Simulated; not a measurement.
# CoGe at 11 levels of theory: results, times and hardware

CoGe has 2 atoms, and is taken here as neutral and with spin multiplicity 2. A run at the CCSD(T)/def2-SVP level (63 basis functions) took 62 s, on 1 thread of an Intel Xeon 6975P-C (Granite Rapids). Every run below took under five minutes.

Neighbour distances: Co–Ge 2.24 Å. Single points, run with an electronic-structure code.

| Method | Basis | Energy (hartree) | Correlation energy (hartree) | Wall time | Hardware | Notes |
| --- | --- | --- | --- | --- | --- | --- |
| PBE | def2-TZVPP (112 functions) | −3459.20168 | – | 17 s | 1 × NVIDIA H100 + 2 threads, AMD EPYC 7R13 (Zen 3) | unrestricted |
| revPBE | def2-TZVPP (112 functions) | −3459.49608 | – | 15 s | 1 × NVIDIA H100 + 2 threads, AMD EPYC 7R13 (Zen 3) | unrestricted |
| r²SCAN | def2-TZVPP (112 functions) | −3459.70760 | – | 22 s | 1 × NVIDIA H100 + 2 threads, AMD EPYC 7R13 (Zen 3) | unrestricted |
| HF | def2-TZVPP (112 functions) | −3456.73153 | – | 88 s | 1 thread, AMD EPYC 7R13 (Zen 3) | unrestricted |
| B3LYP | def2-TZVPP (112 functions) | −3459.81591 | – | 18 s | 1 × NVIDIA H100 + 2 threads, AMD EPYC 7R13 (Zen 3) | unrestricted |
| PBE0 | def2-TZVPP (112 functions) | −3459.22767 | – | 30 s | 1 × NVIDIA H100 + 2 threads, AMD EPYC 7R13 (Zen 3) | unrestricted |
| ωB97M-V | def2-TZVPP (112 functions) | −3459.52341 | – | 20 s | 1 × NVIDIA H100 + 2 threads, AMD EPYC 7R13 (Zen 3) | unrestricted |
| B2PLYP | def2-TZVPP (112 functions) | −3459.01274 | – | 24 s | 1 × NVIDIA H100 + 2 threads, AMD EPYC 7R13 (Zen 3) | 23 frozen orbitals; unrestricted |
| RPA@PBE | def2-TZVPP (112 functions) | −3457.26288 | −0.76170 | 12 s | 1 × NVIDIA H100 + 2 threads, AMD EPYC 7R13 (Zen 3) | 23 frozen orbitals; unrestricted |
| SC-NEVPT2(3,3) | def2-SVP (63 functions) | −3456.47895 | – | 54 s | 1 thread, Arm Neoverse V2 | frozen core; restricted open-shell |

No ratio to PBE/def2-TZVPP is drawn for the higher levels, because of different hardware or settings or searches for a lower state. ⟨S²⟩ of the unrestricted determinant reaches 3.31, against 0.75 for a pure spin state.

Another geometry was used too. Neighbour distances: Co–Ge 2.31 Å. Single points, run with an electronic-structure code. Settings: def2-SVP (63 functions); unrestricted. Each run used 1 thread of an Intel Xeon 6975P-C (Granite Rapids).

| Method | Energy (hartree) | Correlation energy (hartree) | Wall time | Notes |
| --- | --- | --- | --- | --- |
| PBE | −3458.72229 | – | 16 s |  |
| CCSD(T) | −3456.52904 | −0.24423 | 62 s | 23 frozen orbitals |

No ratio is drawn from the two times, because of searches for a lower state. ⟨S²⟩ of the unrestricted determinant reaches 3.32, against 0.75 for a pure spin state. The T1 diagnostic reaches 0.088, so coupled cluster is less dependable here than usual.

The CCSD(T)/def2-SVP run was launched with `dft run in.yaml --threads 1 --pin off --events-out ev --progress --plain --max-ram 2393MiB`.

Times are wall-clock times, each measured once on a host shared with other jobs, which makes it rough. Other jobs may have used the GPU too. The program was a development build of December 2026, and later builds may differ in speed. Unless noted, its times include a search for a lower state from other starts. Results belong to these settings; their convergence is not shown here.
